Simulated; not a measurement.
# How long does CCSD(T) take for CH2AlClI?

CH2AlClI (SMILES [CH2-][Al]([Cl])[I]) has 6 atoms, and is taken here with a charge of −1 and with spin multiplicity 1. A run at the CCSD(T)/def2-SVPD level (122 basis functions) finished in 17 s, on 2 threads of an Arm Neoverse V1.

Neighbour distances: Al–I 2.57 Å, Al–Cl 2.19 Å, Al–C 1.81 Å, C–H 1.10 Å. Single points, run with an electronic-structure code. Settings: core potential. Each run used 2 threads of an Arm Neoverse V1.

| Method | Basis | Energy (hartree) | Correlation energy (hartree) | HOMO–LUMO gap (eV) | Wall time | Notes |
| --- | --- | --- | --- | --- | --- | --- |
| PBE0 | def2-TZVPD (203 functions) | −1039.53843 | – | 3.34 | 7.5 s | also forces |
| MP2 | def2-TZVPPD (229 functions) | −1038.23297 | −0.94996 | – | 7.5 s | 15 frozen orbitals |
| CCSD(T) | def2-SVPD (122 functions) | −1037.54664 | −0.54659 | – | 17 s | 15 frozen orbitals |

No ratio to PBE0/def2-TZVPD is drawn for MP2/def2-TZVPPD or CCSD(T)/def2-SVPD, since the runs differ in settings.

Another geometry was used too. Neighbour distances: Al–I 2.68 Å, Al–Cl 2.12 Å, Al–C 1.89 Å, C–H 1.11 Å. Single point, computed with an electronic-structure code. Settings: def2-SVPD (122 functions); no search from other starts; core potential. r²SCAN-D4 took 2.7 s on 2 threads of an Arm Neoverse V1. Result: energy −1039.57946 hartree.

The CCSD(T)/def2-SVPD run was launched with `dft run input.yaml --threads 2 --pin off --max-ram 4350MiB --events-out events.jsonl --progress --plain --runs-dir runs`.

Each time is the wall time of a single run on a host shared with other jobs, which makes it rough. The times of the program are those of a development build of December 2026. Unless noted, its times include a search for a lower state from other starts. The results hold for the settings shown, and need not be converged.
